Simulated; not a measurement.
What PBE and PBE0 cost for CH5ClZn

CH5ClZn has 8 atoms, and is taken here as neutral and with spin multiplicity 1. A geometry optimisation at the PBE0-D4/def2-SVP level (88 basis functions) needed 18 s, on 2 threads of an Arm Neoverse V1. Every run below took under a minute.

Neighbour distances at the start: Zn–Cl 2.21 Å, Zn–C 1.93 Å, C–H 1.10 to 1.11 Å, H–H 0.71 Å. No bond of normal length joins CH3ClZn and H2, which come within 2.56 Å. Geometry optimisation, computed with an electronic-structure code. Settings: def2-SVP (88 functions). PBE0-D4 took 18 s on 2 threads of an Arm Neoverse V1. Result: energy −2279.85009 hartree, dipole 2.45 D.

Neighbour distances at the start: Zn–Cl 2.13 Å, Zn–C 1.97 Å, C–H 1.11 Å, H–H 0.72 Å. No bond of normal length joins CH3ClZn and H2, which come within 2.26 Å. Geometry optimisation, run with an electronic-structure code. Settings: def2-SVP (88 functions). PBE-D4 took 29 s on 2 threads of an Arm Neoverse V1. Result: energy −2279.77096 hartree, dipole 2.40 D.

The PBE0-D4 run was launched with:
    dft run input.yaml --threads 2 --pin off --max-ram 3072MiB --backend cpu --events-out ev --progress --plain --runs-dir out

Each time is the wall time of a single run on a shared host, where other jobs can slow it. The program was a development build of December 2026, and later builds may differ in speed. Unless noted, its times include a search for a lower state from other starts. Results belong to these settings; their convergence is not shown here.
